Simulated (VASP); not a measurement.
# What LDA and r²SCAN cost for LaAg3

The system is a crystal of composition LaAg3. A run at the r²SCAN level (4 atoms, 5×5×5 k mesh) took 2.4 min in VASP, with 1 MPI rank on an AMD EPYC (Zen 5). Every run below took under five minutes.

Starting cell: 4 atoms, space group Fm-3m, edges of 5.049 Å, angles of 60°, 22.76 Å³ per atom. Relaxations of cell and atoms, computed with VASP 6.6.1. Settings: plane waves to 500 eV with PAW (Ag, La); no spin polarisation.

| Method | k mesh | Relaxed volume (Å³/atom) | Gap (eV) | Wall time | Hardware |
| --- | --- | --- | --- | --- | --- |
| LDA | 10×10×10 | 20.99 | none | 4.2 min | 1 MPI rank, Intel Xeon |
| PBEsol | 6×6×6 | 21.79 | none | 2.1 min | 1 MPI rank, AMD EPYC (Zen 5) |

No cost ratio is given, since the runs differ in hardware and settings.

Another cell: 4 atoms, space group Fm-3m, edges of 5.057 Å, angles of 60°, 22.85 Å³ per atom. Single point, run with VASP 6.6.1. Settings: plane waves to 550 eV with PAW (Ag, La); a 5×5×5 k mesh; no spin polarisation. r²SCAN took 2.4 min with 1 MPI rank on an AMD EPYC (Zen 5). Result: no gap, pressure −0.1 GPa.

The time of r²SCAN includes a first step with PBE, which took 27 s.

Each step of the r²SCAN run was launched with `mpirun -np 1 vasp_std > vasp.out`.

Times are wall-clock times, each measured once on a shared host, where other jobs can slow it. The results hold for the settings shown, and need not be converged.
